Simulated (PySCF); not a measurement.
What PW91 and PBE0 cost for C5H9F2NO

C5H9F2NO (SMILES CCCNC(=O)C(F)F) has 18 atoms, and is taken here as neutral and with spin multiplicity 1. A TDDFT calculation at the PBE0/def2-SVPD level (261 basis functions) took 70 s in PySCF, on 1 thread of an Arm Neoverse V1. Every run below took under five minutes.

Neighbour distances include: C–F 1.36 Å, C–O 1.21 Å, C–N 1.34 to 1.45 Å, C–C 1.52 to 1.55 Å. TDDFT calculations with polarisability, computed with PySCF 2.14.0 (with in-house routines). Settings: density fitting. Each one ran with 1 thread of an Arm Neoverse V1.

Method  Basis                      Lowest singlet excitation (eV)  HOMO–LUMO gap (eV)  Wall time  Notes
PW91    pcSseg-1 (198 functions)   5.28                            5.03                28 s       1 singlet; Tamm–Dancoff
PBE0    def2-SVPD (261 functions)  5.54                            7.63                70 s       6 singlets and 2 triplets; also fields on a grid

No ratio is drawn from the two times, since the runs differ in settings.

Times are wall-clock times, each measured once on a host shared with other jobs, which makes it rough. The results hold for the settings shown, and need not be converged.
